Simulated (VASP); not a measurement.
# PdZn2 at 3 levels of theory: results, times and hardware

The system is a crystal of composition PdZn2. A run at the r²SCAN level (3 atoms, 12×12×16 k mesh) took 12 min in VASP, with 1 MPI rank on an AMD EPYC (Zen 5).

Cell: 3 atoms, space group P-3m1, edges of 4.251, 4.251 and 2.777 Å, angles of 90°, 90° and 120°, 14.48 Å³ per atom. Single points with forces and stress, computed with VASP 6.6.1. Settings: a 12×12×16 k mesh; no spin polarisation.
- PBE (plane waves to 500 eV with PAW (Pd, Zn); also fields on a grid): 2.2 min with 1 MPI rank on an AMD EPYC (Zen 5); no gap, pressure 0.4 GPa, largest force 0.005 eV/Å
- RPBE (plane waves to 500 eV with PAW (Pd, Zn)): 1.9 min with 1 MPI rank on an Intel Xeon; no gap, pressure 4.3 GPa, largest force 0.014 eV/Å
- r²SCAN (plane waves to 550 eV with PAW (Pd, Zn)): 12 min with 1 MPI rank on an AMD EPYC (Zen 5); no gap, pressure −4.3 GPa, largest force 0.004 eV/Å

No ratio to PBE is drawn for r²SCAN, since the runs differ in settings. The time of r²SCAN includes a first step with PBE, which took 2.7 min.

Each step of the r²SCAN run was launched with `mpirun -np 1 vasp_std > vasp.out`.

Each time is the wall time of a single run on a shared host, where other jobs can slow it. The results hold for the settings shown, and need not be converged.
